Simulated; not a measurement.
# Hf15Si16O64: results and run times by method

The system is a supercell of composition Hf15Si16O64 with a charge of −4 per cell. A run at the HSE06 level (95 atoms, 1×1×1 k mesh) finished in 13 s, on one NVIDIA H100 GPU and 4 threads of an AMD EPYC 7R13 (Zen 3), building on an earlier run. Every run below took under a minute.

Cell: 95 atoms, edges of 11.159 Å, angles of 106.9°, 106.9° and 114.8°, 11.19 Å³ per atom. Single points with forces, computed with an electronic-structure code. Settings: a 1×1×1 k mesh; no spin polarisation. Each run used one NVIDIA H100 GPU and 4 threads of an AMD EPYC 7R13 (Zen 3).

| Method | Basis | Gap (eV) | Largest force (eV/Å) | Wall time | Notes |
| --- | --- | --- | --- | --- | --- |
| PBE | PAW (an earlier set), 420 eV | 4.88 | 0.030 | 3.9 s | started from an earlier run |
| r²SCAN | PAW (an earlier set), 500 eV | 5.39 | 0.546 | 2.6 s |  |
| HSE06 | PAW (an earlier set), 420 eV | 6.61 | 0.749 | 13 s | started from an earlier run; also populations and analysis of states |

No ratio to PBE is drawn for r²SCAN or HSE06, since the runs differ in settings. The gap is 1.73 eV wider with HSE06 than with PBE.

Each time is the wall time of a single run on a host shared with other jobs, which makes it rough. Other jobs may have used the GPU too. The times of the program are those of a development build of December 2026. Gaps lie between the cell's highest filled and lowest empty level on the k mesh. The 1×1×1 mesh is coarse, and a denser one would cost more. Results belong to these settings; their convergence is not shown here.
